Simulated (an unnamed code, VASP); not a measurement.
What r²SCAN cost for C5H9O2Br3

The system is a periodic cell of composition C5H9O2Br3. A relaxation of cell and atoms at the r²SCAN level (38 atoms, 6×2×4 k mesh) took 4.7 min in the unnamed code, on 8 threads of an Arm Neoverse V2.

Starting cell: 38 atoms, space group P2_1/m, edges of 4.191, 19.059 and 6.044 Å, angles of 90°, 105.3° and 90°, 12.26 Å³ per atom. Relaxation of cell and atoms, run with the unnamed code. Settings: plane waves to 500 eV with PAW; a 6×2×4 k mesh; no spin polarisation. r²SCAN took 4.7 min on 8 threads of an Arm Neoverse V2. Result: relaxed volume 12.67 Å³/atom, gap 2.81 eV.

The cell is the same as at the start above. Single point with forces, stress and fields on a grid, computed with VASP 6.6.1. Settings: plane waves to 520 eV with PAW (Br, C, H, O); a 6×2×4 k mesh; no spin polarisation; PBE-D3(BJ). Result: gap 2.51 eV, pressure 0.1 GPa, largest force 0.133 eV/Å.

The r²SCAN run was launched with:
    dft run input.yaml --threads 8 --pin off --max-ram 16384MiB --backend cpu --events-out ev --progress --plain --runs-dir out

Each time is the wall time of a single run on a shared host, where other jobs can slow it. The times of the unnamed code are those of a development build of December 2026. Gaps are read on the k mesh, which can miss the band edges. Results belong to these settings; their convergence is not shown here.
